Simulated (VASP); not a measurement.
# What PBE and HSE06 cost for BSi16C14

The system is a supercell of composition BSi16C14 with a charge of +1 per cell. A run at the HSE06 level (31 atoms, 1×1×1 shifted k mesh) needed 3.0 min in VASP, with 1 MPI rank on an AMD EPYC (Zen 5). Every run below took under five minutes.

Cell: 31 atoms, edges of 6.188, 6.188 and 10.129 Å, angles of 90°, 90° and 120°, 10.83 Å³ per atom. Single points with forces and stress, computed with VASP 6.6.1. Settings: no spin polarisation.

| Method | Basis | k mesh | Largest force (eV/Å) | Wall time | Hardware | Notes |
| --- | --- | --- | --- | --- | --- | --- |
| PBE | PAW (B, C, Si), 520 eV | 1×1×1 | 1.533 | 56 s | 1 MPI rank, Intel Xeon |  |
| r²SCAN | PAW (B, C, Si), 580 eV | 1×1×1 shifted | 0.154 | 3.8 min | 1 MPI rank, AMD EPYC (Zen 5) | symmetry off |
| HSE06 | PAW (B, C, Si), 520 eV | 1×1×1 shifted | 0.253 | 3.0 min | 1 MPI rank, AMD EPYC (Zen 5) | PRECFOCK = Fast; symmetry off |

No ratio to PBE is drawn for r²SCAN or HSE06, since the runs differ in hardware and settings. The times of r²SCAN and HSE06 include a first step with PBE, which took 59 s and 50 s.

Each step of the HSE06 run was launched with `mpirun -np 1 vasp_std > vasp.out`.

Times are wall-clock times, each measured once on a shared host, where other jobs can slow it. The 1×1×1 mesh is coarse, and a denser one would cost more. Results belong to these settings; their convergence is not shown here.
